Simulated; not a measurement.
# Timings for C6H5Cl2N: r²SCAN, CCSD(T) and more

C6H5Cl2N (SMILES N#CC#CCC(Cl)CCl) has 14 atoms, and is taken here as neutral and with spin multiplicity 1. A run at the CCSD(T)/def2-SVP level (159 basis functions) took 61 s, on 4 threads of an Arm Neoverse V1. Every run below took under five minutes.

Neighbour distances: C–Cl 1.80 to 1.81 Å, C–N 1.18 Å, C–C 1.23 to 1.54 Å, C–H 1.11 Å. Single points, run with an electronic-structure code. Each run used 4 threads of an Arm Neoverse V1.

| Method | Basis | Energy (hartree) | Correlation energy (hartree) | Wall time | Notes |
| --- | --- | --- | --- | --- | --- |
| MP2 | def2-TZVPP (371 functions) | −1205.14421 | −1.52753 | 17 s | 17 frozen orbitals |
| CCSD(T) | def2-SVP (159 functions) | −1204.30709 | −1.32574 | 61 s | 17 frozen orbitals |

No cost ratio is given, since the runs differ in settings.

Another geometry was used too. Neighbour distances: C–Cl 1.79 to 1.80 Å, C–N 1.15 Å, C–C 1.21 to 1.53 Å, C–H 1.09 Å. Single point, computed with an electronic-structure code. Settings: def2-SVP (159 functions); no search from other starts. r²SCAN-D4 took 2.6 s on 4 threads of an Arm Neoverse V1. Result: energy −1205.99393 hartree.

The CCSD(T)/def2-SVP run was launched with `dft run input.yaml --threads 4 --pin off --max-ram 7830MiB --events-out events.jsonl --progress --plain --runs-dir runs`.

Times are wall-clock times, each measured once on a shared host, where other jobs can slow it. The program was a development build of December 2026, and later builds may differ in speed. Unless noted, its times include a search for a lower state from other starts. The results hold for the settings shown, and need not be converged.
